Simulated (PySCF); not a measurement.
# The cost of calculations on C2H14N2OSi3

C2H14N2OSi3 (SMILES CN[SiH](OC)N([SiH3])[SiH3]) has 22 atoms, and is taken here as neutral and with spin multiplicity 1. A run at the B3LYP/def2-SVP level (194 basis functions) finished in 44 s in PySCF, on 1 thread of an Intel Xeon at 2.5 GHz. Every run below took under five minutes.

Neighbour distances include: Si–O 1.62 Å, Si–N 1.72 to 1.74 Å, C–O 1.39 Å, C–N 1.45 Å. NMR calculation, computed with PySCF 2.14.0 (with in-house routines). Settings: 6-31G* (152 functions); density fitting. ωB97X-D took 99 s on 1 thread of an Intel Xeon at 2.5 GHz. Result: mean C shielding 157.2 ppm, mean H shielding 28.53 ppm, HOMO–LUMO gap 10.97 eV.

The geometry is the same as above. Single point, computed with PySCF 2.14.0 (with in-house routines). Settings: def2-SVP (194 functions); density fitting. B3LYP took 44 s on 1 thread of an Intel Xeon at 2.5 GHz. Result: energy −1137.53188 hartree, HOMO–LUMO gap 6.98 eV, dipole 2.21 D.

Each time is the wall time of a single run on a shared host, where other jobs can slow it. Results belong to these settings; their convergence is not shown here.
